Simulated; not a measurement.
# Si2N2H7OF at 2 levels of theory: results, times and hardware

Si2N2H7OF has 13 atoms, and is taken here as neutral and with spin multiplicity 1. A geometry optimisation at the B3LYP-D4/6-31G level (76 basis functions) took 38 s, on 1 thread of an AMD EPYC 9R45 (Zen 5). Every run below took under five minutes.

Neighbour distances at the start include: Si–F 1.59 Å, Si–O 1.68 Å, Si–N 1.82 Å, Si–H 1.46 Å. Geometry optimisation, computed with an electronic-structure code. Settings: STO-3G (45 functions). PBE0 took 77 s on 1 thread of an Arm Neoverse V1. Result: energy −856.68641 hartree, dipole 1.54 D.

Neighbour distances at the start include: Si–F 1.59 Å, Si–O 1.68 Å, Si–N 1.82 Å, Si–H 1.46 Å. Geometry optimisation, run with an electronic-structure code. Settings: 6-31G (76 functions). B3LYP-D4 took 38 s on 1 thread of an AMD EPYC 9R45 (Zen 5). Result: energy −867.82416 hartree, dipole 2.38 D.

The B3LYP-D4/6-31G run was launched with `dft run input.yaml --threads 1 --pin off --max-ram 2048MiB --backend cpu --events-out ev --progress --plain --runs-dir out`.

Times are wall-clock times, each measured once on a host shared with other jobs, which makes it rough. The program was a development build of December 2026, and later builds may differ in speed. Unless noted, its times include a search for a lower state from other starts. The results hold for the settings shown, and need not be converged.
